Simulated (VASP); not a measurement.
# How long does r²SCAN take for TiMoBC2?

The system is a crystal of composition TiMoBC2. A run at the r²SCAN level (5 atoms, 16×16×16 k mesh) finished in 71 min in VASP, with 1 MPI rank on an Intel Xeon.

Cell: 5 atoms, space group I-4m2, edges of 5.319 Å, angles of 146.1°, 146.1° and 48.6°, 9.30 Å³ per atom. Single points with forces and stress, computed with VASP 6.6.1. Settings: a 16×16×16 k mesh; no spin polarisation.
- PBE (plane waves to 520 eV with PAW (B, C, Mo_sv, Ti_sv)): 10 min with 1 MPI rank on an AMD EPYC 9R45 (Zen 5); no gap, pressure 0.5 GPa, largest force 0.045 eV/Å
- r²SCAN (plane waves to 660 eV with PAW (B, C, Mo_sv, Ti_sv); also fields on a grid): 71 min with 1 MPI rank on an Intel Xeon; no gap, pressure −0.7 GPa, largest force 0.123 eV/Å

No ratio is drawn from the two times, since the runs differ in hardware and settings. The time of r²SCAN includes a first step with PBE, which took 22 min.

Each step of the r²SCAN run was launched with `mpirun -np 1 vasp_std > vasp.out`.

Each time is the wall time of a single run on a host shared with other jobs, which makes it rough. The results hold for the settings shown, and need not be converged.
